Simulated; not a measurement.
What r²SCAN and CCSD(T) cost for C5H3ClFN

C5H3ClFN (SMILES Fc1ccnc(Cl)c1) has 11 atoms, and is taken here as neutral and with spin multiplicity 1. A run at the CCSD(T)/def2-SVP level (131 basis functions) finished in 21 s, on 4 threads of an Arm Neoverse V1.

Neighbour distances include: C–Cl 1.73 Å, C–F 1.32 Å, C–N 1.32 to 1.33 Å, C–C 1.39 to 1.40 Å. Single points, run with an electronic-structure code. Each one ran with 4 threads of an Arm Neoverse V1.

Method   Basis                       Energy (hartree)  Correlation energy (hartree)  Wall time  Notes
MP2      def2-TZVPP (301 functions)  −806.01147        −1.40193                      8.1 s      12 frozen orbitals
CCSD(T)  def2-SVP (131 functions)    −805.24213        −1.19205                      21 s       12 frozen orbitals

No cost ratio is given, since the runs differ in settings.

Another geometry was used too. Neighbour distances include: C–Cl 1.71 Å, C–F 1.34 Å, C–N 1.32 Å, C–C 1.38 to 1.39 Å. Single point, computed with an electronic-structure code. Settings: def2-SVP (131 functions); no search from other starts. r²SCAN-D4 took 1.8 s on 4 threads of an Arm Neoverse V1. Result: energy −806.51310 hartree.

The CCSD(T)/def2-SVP run was launched with:
    dft run input.yaml --threads 4 --pin off --max-ram 7830MiB --events-out events.jsonl --progress --plain --runs-dir runs

Times are wall-clock times, each measured once on a shared host, where other jobs can slow it. The times of the program are those of a development build of December 2026. Unless noted, its times include a search for a lower state from other starts. Results belong to these settings; their convergence is not shown here.
